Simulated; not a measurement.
# What HF and r²SCAN cost for C2H3AlBF

C2H3AlBF has 8 atoms, and is taken here as neutral and with spin multiplicity 1. A run at the r²SCAN-D4/def2-SVP level (89 basis functions) finished in 4.8 s, on 1 thread of an Intel Xeon at 2.5 GHz (Skylake/Cascade Lake).

Neighbour distances include: Al–F 1.65 Å, Al–C 1.98 Å, Al–B 2.09 Å, C–C 1.28 Å. Single points, run with an electronic-structure code. Each one ran with 1 thread of an Intel Xeon at 2.5 GHz (Skylake/Cascade Lake).
- r²SCAN-D4 (def2-SVP, 89 functions; no search from other starts): 4.8 s; energy −444.73232 hartree
- HF (STO-3G, 32 functions): 0.79 s; energy −437.89042 hartree

No ratio is drawn from the two times, since the runs differ in settings.

The r²SCAN-D4/def2-SVP run was launched with `dft run input.yaml --threads 1 --pin off --max-ram 2610MiB --events-out events.jsonl --progress --plain --runs-dir runs`.

Each time is the wall time of a single run on a shared host, where other jobs can slow it. The program was a development build of December 2026, and later builds may differ in speed. Unless noted, its times include a search for a lower state from other starts. The results hold for the settings shown, and need not be converged.
